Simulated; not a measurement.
# What r²SCAN and CCSD(T) cost for C3H9AlO

C3H9AlO (SMILES CC[CH2][AlH][OH]) has 14 atoms, and is taken here as neutral and with spin multiplicity 1. A run at the CCSD(T)/def2-SVP level (119 basis functions) finished in 30 s, on 2 threads of an Intel Xeon at 2.5 GHz (Skylake/Cascade Lake).

Neighbour distances include: Al–O 1.71 Å, Al–C 1.95 Å, C–C 1.52 to 1.53 Å, Al–H 1.59 Å. Single points, computed with an electronic-structure code. Each run used 2 threads of an Intel Xeon at 2.5 GHz (Skylake/Cascade Lake).

| Method | Basis | Energy (hartree) | Correlation energy (hartree) | HOMO–LUMO gap (eV) | Dipole (D) | Wall time | Notes |
| --- | --- | --- | --- | --- | --- | --- | --- |
| PBE0 | def2-SVPD (179 functions) | −436.89242 | – | 7.10 | 0.58 | 14 s | also forces |
| MP2 | def2-TZVPP (292 functions) | −436.62273 | −0.85529 | – | – | 25 s | 9 frozen orbitals |
| CCSD(T) | def2-SVP (119 functions) | −436.22307 | −0.76660 | – | – | 30 s | 9 frozen orbitals |

No ratio to PBE0/def2-SVPD is drawn for MP2/def2-TZVPP or CCSD(T)/def2-SVP, since the runs differ in settings.

Another geometry was used too. Neighbour distances include: Al–O 1.64 Å, Al–C 2.01 Å, C–C 1.53 to 1.54 Å, Al–H 1.53 Å. Single point, run with an electronic-structure code. Settings: def2-SVP (119 functions); no search from other starts. r²SCAN-D4 took 5.4 s on 2 threads of an Intel Xeon at 2.5 GHz (Skylake/Cascade Lake). Result: energy −437.06713 hartree.

The CCSD(T)/def2-SVP run was launched with `dft run input.yaml --threads 2 --pin off --max-ram 4350MiB --events-out events.jsonl --progress --plain --runs-dir runs`.

Each time is the wall time of a single run on a host shared with other jobs, which makes it rough. The times of the program are those of a development build of December 2026. Unless noted, its times include a search for a lower state from other starts. Results belong to these settings; their convergence is not shown here.
